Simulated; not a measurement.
# Timings for B2H4Cl2: PBE, PBE0 and more

B2H4Cl2 has 8 atoms, and is taken here with a charge of +1 and with spin multiplicity 2. A run at the PBE0-D4/def2-TZVP level (160 basis functions) needed 16 s, on 4 threads of an Intel Xeon at 2.5 GHz, building on an earlier run. Every run below took under a minute.

Neighbour distances: B–Cl 1.77 Å, B–B 1.78 Å, B–H 1.20 to 1.33 Å. Single points, run with an electronic-structure code. Settings: def2-TZVP (160 functions); unrestricted; no search from other starts; started from an earlier run. Each one ran with 4 threads of an Intel Xeon at 2.5 GHz.
- PBE-D4: 6.0 s; energy −971.76110 hartree
- r²SCAN-D4: 17 s; energy −972.11991 hartree
- PBE0-D4: 16 s; energy −971.83170 hartree

No ratio to PBE-D4 is drawn for r²SCAN-D4 or PBE0-D4, because of a start from an earlier run.

The PBE0-D4 run was launched with `dft run in.yaml --threads 4 --pin off --events-out ev --progress --plain --max-ram 3916MiB`.

Each time is the wall time of a single run on a shared host, where other jobs can slow it. The times of the program are those of a development build of December 2026. The results hold for the settings shown, and need not be converged.
